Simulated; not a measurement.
# What PBE and MP2 cost for Ba5S5

Ba5S5 has 10 atoms, and is taken here with a charge of +1 and with spin multiplicity 2. A run at the MP2/def2-SVP level (240 basis functions) needed 21 s, on 4 threads of an Arm Neoverse V1, building on an earlier run.

Neighbour distances: Ba–Ba 4.25 to 4.36 Å, Ba–S 2.86 to 3.73 Å. Single points, run with an electronic-structure code. Settings: unrestricted; no search from other starts; core potential; started from an earlier run. Each run used 4 threads of an Arm Neoverse V1.

| Method | Basis | Energy (hartree) | Correlation energy (hartree) | Wall time | Notes |
| --- | --- | --- | --- | --- | --- |
| PBE-D4 | def2-TZVP (385 functions) | −2118.24800 | – | 34 s |  |
| r²SCAN-D4 | def2-TZVP (385 functions) | −2118.92546 | – | 96 s |  |
| HF | def2-TZVP (385 functions) | −2113.78053 | – | 44 s |  |
| PBE0-D4 | def2-TZVP (385 functions) | −2118.29659 | – | 85 s | also forces |
| B2PLYP | def2-TZVP (385 functions) | −2117.87879 | – | 2.5 min | 25 frozen orbitals |
| MP2 | def2-SVP (240 functions) | −2114.20313 | −1.19869 | 21 s | 25 frozen orbitals |

No ratio to PBE-D4/def2-TZVP is drawn for the higher levels, because of different settings or a start from an earlier run.

The MP2/def2-SVP run was launched with `dft run in.yaml --threads 4 --pin off --events-out ev --progress --plain --max-ram 6963MiB`.

Times are wall-clock times, each measured once on a shared host, where other jobs can slow it. The times of the program are those of a development build of December 2026. The results hold for the settings shown, and need not be converged.
